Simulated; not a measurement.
# How long does CCSD(T) take for C2H5Sb?

C2H5Sb has 8 atoms, and is taken here as neutral and with spin multiplicity 1. A run at the CCSD(T)/def2-TZVPP level (182 basis functions) needed 55 s, on 4 threads of an Intel Xeon at 2.5 GHz, building on an earlier run. Every run below took under a minute.

Neighbour distances: C–Sb 2.14 Å, C–C 1.33 Å, Sb–H 1.71 Å, C–H 1.09 Å. Single points, run with an electronic-structure code. Settings: no search from other starts; core potential; started from an earlier run. Each run used 4 threads of an Intel Xeon at 2.5 GHz.

| Method | Basis | Energy (hartree) | Correlation energy (hartree) | HOMO–LUMO gap (eV) | Dipole (D) | Wall time | Notes |
| --- | --- | --- | --- | --- | --- | --- | --- |
| LDA | def2-TZVP (142 functions) | −318.32071 | – | 4.74 | – | 1.6 s |  |
| PBE-D4 | def2-TZVP (142 functions) | −319.33762 | – | 4.82 | 0.63 | 2.8 s | also forces |
| r²SCAN-D4 | def2-TZVP (142 functions) | −319.49300 | – | 5.25 | – | 3.7 s |  |
| HF | def2-TZVP (142 functions) | −317.88561 | – | 11.97 | – | 2.4 s |  |
| HSE06-D4 | def2-TZVP (142 functions) | −319.35180 | – | 6.04 | – | 3.0 s |  |
| PBE0-D4 | def2-TZVP (142 functions) | −319.35901 | – | 6.81 | – | 3.2 s |  |
| r²SCAN0-D4 | def2-TZVP (142 functions) | −319.45325 | – | 7.08 | – | 4.2 s |  |
| B2PLYP | def2-TZVP (142 functions) | −319.15992 | – | – | – | 5.0 s | 6 frozen orbitals |
| MP2 | def2-TZVP (142 functions) | −318.55403 | −0.66841 | – | – | 3.4 s | 6 frozen orbitals |
| RPA@PBE | def2-TZVP (142 functions) | −318.88454 | −1.03656 | – | – | 6.0 s | 6 frozen orbitals |
| CCSD(T) | def2-TZVPP (182 functions) | −318.61984 | −0.73279 | – | – | 55 s | 6 frozen orbitals |

No ratio to PBE-D4/def2-TZVP is drawn for the higher levels, since the runs differ in settings.

The CCSD(T)/def2-TZVPP run was launched with `dft run in.yaml --threads 4 --pin off --events-out ev --progress --plain --max-ram 3916MiB`.

Each time is the wall time of a single run on a shared host, where other jobs can slow it. The program was a development build of December 2026, and later builds may differ in speed. The results hold for the settings shown, and need not be converged.
